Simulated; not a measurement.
# What HF and r²SCAN cost for CH2GaSi

CH2GaSi (SMILES [CH][Si][Ga].[H]) has 5 atoms, and is taken here as neutral and with spin multiplicity 2. A run at the r²SCAN-D4/def2-SVP level (74 basis functions) took 5.1 s, on 1 thread of an Arm Neoverse V2. Every run below took under ten seconds.

Neighbour distances: Ga–Si 2.67 Å, Si–C 1.73 Å, C–H 1.07 Å. No bond of normal length joins CHGaSi and H, which come within 2.00 Å. Single points, run with an electronic-structure code. Settings: unrestricted. Each one ran with 1 thread of an Arm Neoverse V2.
- r²SCAN-D4 (def2-SVP, 74 functions; no search from other starts): 5.1 s; energy −2253.04158 hartree
- HF (STO-3G, 34 functions): 6.3 s; energy −2224.92872 hartree

No ratio is drawn from the two times, since the runs differ in settings. ⟨S²⟩ of the unrestricted determinant reaches 2.52, against 0.75 for a pure spin state.

The r²SCAN-D4/def2-SVP run was launched with `dft run input.yaml --threads 1 --pin off --max-ram 2610MiB --events-out events.jsonl --progress --plain --runs-dir runs`.

Times are wall-clock times, each measured once on a shared host, where other jobs can slow it. The times of the program are those of a development build of December 2026. Unless noted, its times include a search for a lower state from other starts. Results belong to these settings; their convergence is not shown here.
